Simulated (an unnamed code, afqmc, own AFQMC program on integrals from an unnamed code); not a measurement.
The cost of calculations on C3H9AlO2

C3H9AlO2 has 15 atoms, and is taken here as neutral and with spin multiplicity 1. A run at the CCSD(T)/def2-TZVPP level (323 basis functions) needed 17 s in the unnamed code, on one NVIDIA H100 GPU and 1 thread of an AMD EPYC 7R13 (Zen 3).

Neighbour distances: Al–O 1.70 Å, Al–C 1.94 Å, C–O 1.38 Å, C–H 1.10 to 1.11 Å. Single points, computed with the unnamed code. Hardware for each run: one NVIDIA H100 GPU and 1 thread of an AMD EPYC 7R13 (Zen 3).

Method   Basis                       Energy (hartree)  Correlation energy (hartree)  Wall time  Notes
PBE      def2-TZVP (246 functions)   −512.35336        –                             3.9 s      unrestricted
r²SCAN   def2-TZVP (246 functions)   −512.64806        –                             4.5 s      unrestricted
HF       def2-SVP (133 functions)    −510.30489        –                             2.8 s      unrestricted
B3LYP    def2-TZVP (246 functions)   −512.86098        –                             4.3 s      unrestricted
PBE0     def2-TZVP (246 functions)   −512.39776        –                             6.0 s      unrestricted
ωB97M-V  def2-TZVP (246 functions)   −512.69082        –                             9.5 s      unrestricted
B2PLYP   def2-TZVP (246 functions)   −512.49229        –                             5.0 s      10 frozen orbitals; unrestricted
MP2      def2-QZVPP (625 functions)  −511.88384        −1.15502                      6.5 s      10 frozen orbitals
CCSD(T)  def2-TZVPP (323 functions)  −511.87329        −1.16520                      17 s       10 frozen orbitals

No ratio to PBE/def2-TZVP is drawn for the higher levels, because of different settings or searches for a lower state.

The geometry is the same as above. Single point, run with afqmc (an in-house AFQMC program). Settings: def2-SVP (133 functions); 36 correlated electrons; integrals made beforehand. AFQMC/CISD (phaseless, with the CISD trial state; statistical error 0.86 millihartree) result: energy −511.24988 hartree.

The CCSD(T)/def2-TZVPP run was launched with:
    dft run in.yaml --threads 1 --pin off --events-out ev --progress --plain --max-ram 16896MiB --backend cuda --devices 0, --max-vram 18GiB

Each time is the wall time of a single run on a shared host, where other jobs can slow it. Other jobs may have used the GPU too. The times of the unnamed code are those of a development build of December 2026. Unless noted, its times include a search for a lower state from other starts. The results hold for the settings shown, and need not be converged.
